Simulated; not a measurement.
# How long does r²SCAN take for GeSiNH5F?

GeSiNH5F has 9 atoms, and is taken here with a charge of +1 and with spin multiplicity 1. A run at the r²SCAN-D4/def2-SVP level (103 basis functions) took 1.3 s, on 2 threads of an Intel Xeon Platinum 8488C (Sapphire Rapids).

Neighbour distances include: Ge–F 1.77 Å, Si–N 1.68 Å, Ge–H 1.84 Å, Si–H 1.45 Å. No bond of normal length joins GeHF and SiNH4, which come within 2.04 Å. Single points, computed with an electronic-structure code. Hardware for each run: 2 threads of an Intel Xeon Platinum 8488C (Sapphire Rapids).
- r²SCAN-D4 (def2-SVP, 103 functions; no search from other starts): 1.3 s; energy −2523.27551 hartree, HOMO–LUMO gap 3.28 eV
- HF (STO-3G, 42 functions): 0.20 s; energy −2491.82000 hartree

No ratio is drawn from the two times, since the runs differ in settings.

The r²SCAN-D4/def2-SVP run was launched with `dft run input.yaml --threads 2 --pin off --max-ram 4350MiB --events-out events.jsonl --progress --plain --runs-dir runs`.

Times are wall-clock times, each measured once on a shared host, where other jobs can slow it. The times of the program are those of a development build of December 2026. Unless noted, its times include a search for a lower state from other starts. Results belong to these settings; their convergence is not shown here.
